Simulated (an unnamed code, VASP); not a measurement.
# Mg7CdO8: PBEsol and HSE06

The system is a periodic cell of composition Mg7CdO8. A run at the HSE06 level (64 atoms, 1×1×1 shifted k mesh) needed 47 s in the unnamed code, on one NVIDIA H100 GPU and 2 threads of an AMD EPYC 7R13 (Zen 3).

Cell: 64 atoms, space group P1, edges of 8.582 Å, angles of 90°, 9.88 Å³ per atom. Single point with forces, populations and analysis of states, computed with the unnamed code. Settings: plane waves to 420 eV with PAW; a 1×1×1 shifted k mesh; no spin polarisation; symmetry off. HSE06 took 47 s on one NVIDIA H100 GPU and 2 threads of an AMD EPYC 7R13 (Zen 3). Result: gap 5.88 eV, largest force 0.092 eV/Å.

The cell is the same as above. Single point with forces and stress, run with VASP 6.6.1. Settings: plane waves to 520 eV with PAW (Cd, Mg, O); a 1×1×1 shifted k mesh; no spin polarisation; symmetry off. PBEsol result: gap 4.12 eV, pressure −0.1 GPa, largest force 0.133 eV/Å.

The HSE06 run was launched with `dft run in.yaml --threads 2 --pin off --max-ram 30400MiB --runs-dir r --events-out ev --progress --plain --backend cuda --devices 0, --max-vram 18GiB`.

Each time is the wall time of a single run on a shared host, where other jobs can slow it. Other jobs may have used the GPU too. The times of the unnamed code are those of a development build of December 2026. Gaps are read on the k mesh, which can miss the band edges. The 1×1×1 mesh is coarse, and a denser one would cost more. Results belong to these settings; their convergence is not shown here.
